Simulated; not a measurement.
# Timings for MgZn2Te3: PBE and r²SCAN

The system is a crystal of composition MgZn2Te3. A run at the r²SCAN level (6 atoms, 6×6×4 k mesh) took 23 s, on 4 threads of an Arm Neoverse V1, building on an earlier run.

Cell: 6 atoms, space group P3m1, edges of 4.440, 4.440 and 10.941 Å, angles of 90°, 90° and 120°, 31.12 Å³ per atom. Single points, run with an electronic-structure code. Settings: no spin polarisation. Hardware for each run: 4 threads of an Arm Neoverse V1.

| Method | Basis | k mesh | Gap (eV) | Pressure (GPa) | Wall time | Notes |
| --- | --- | --- | --- | --- | --- | --- |
| PBE | PAW, 420 eV | 6×6×2 | 1.22 | 0.0 | 3.6 s | also forces and stress |
| r²SCAN | PAW, 500 eV | 6×6×4 | 1.76 | – | 23 s | started from an earlier run; also analysis of states |

No ratio is drawn from the two times, since the runs differ in settings.

The r²SCAN run was launched with `dft run input.yaml --threads 4 --pin off --max-ram 8192MiB --backend cpu --events-out ev --progress --plain --runs-dir out`.

Times are wall-clock times, each measured once on a host shared with other jobs, which makes it rough. The times of the program are those of a development build of December 2026. Gaps are read on the k mesh, which can miss the band edges. The results hold for the settings shown, and need not be converged.
